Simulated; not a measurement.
# How long does CCSD(T) take for Al2P2?

Al2P2 has 4 atoms, and is taken here as neutral and with spin multiplicity 1. A run at the CCSD(T)/def2-TZVPP level (168 basis functions) needed 10 s, on 4 threads of an Intel Xeon 6975P-C (Granite Rapids), building on an earlier run.

Neighbour distances: Al–P 2.29 Å. Single points, computed with an electronic-structure code. Settings: no search from other starts; started from an earlier run. Each run used 4 threads of an Intel Xeon 6975P-C (Granite Rapids).

| Method | Basis | Energy (hartree) | Correlation energy (hartree) | HOMO–LUMO gap (eV) | Dipole (D) | Wall time | Notes |
| --- | --- | --- | --- | --- | --- | --- | --- |
| PBE-D4 | def2-TZVP (148 functions) | −1167.01052 | – | 0.67 | 2.52 | 0.65 s | also forces |
| r²SCAN-D4 | def2-TZVP (148 functions) | −1167.46562 | – | 0.82 | – | 1.1 s |  |
| BHLYP-D4 | def2-TZVP (148 functions) | −1167.55529 | – | 3.25 | – | 0.90 s |  |
| PBE0-D4 | def2-TZVP (148 functions) | −1167.08949 | – | 2.11 | – | 0.80 s |  |
| r²SCAN0-D4 | def2-TZVP (148 functions) | −1167.43504 | – | 2.16 | – | 1.4 s |  |
| CCSD(T) | def2-TZVPP (168 functions) | −1165.77861 | −0.51305 | – | – | 10 s | 20 frozen orbitals |

No ratio to PBE-D4/def2-TZVP is drawn for the higher levels, since the runs differ in settings.

The CCSD(T)/def2-TZVPP run was launched with `dft run in.yaml --threads 4 --pin off --events-out ev --progress --plain --max-ram 3916MiB`.

Times are wall-clock times, each measured once on a shared host, where other jobs can slow it. The program was a development build of December 2026, and later builds may differ in speed. Results belong to these settings; their convergence is not shown here.
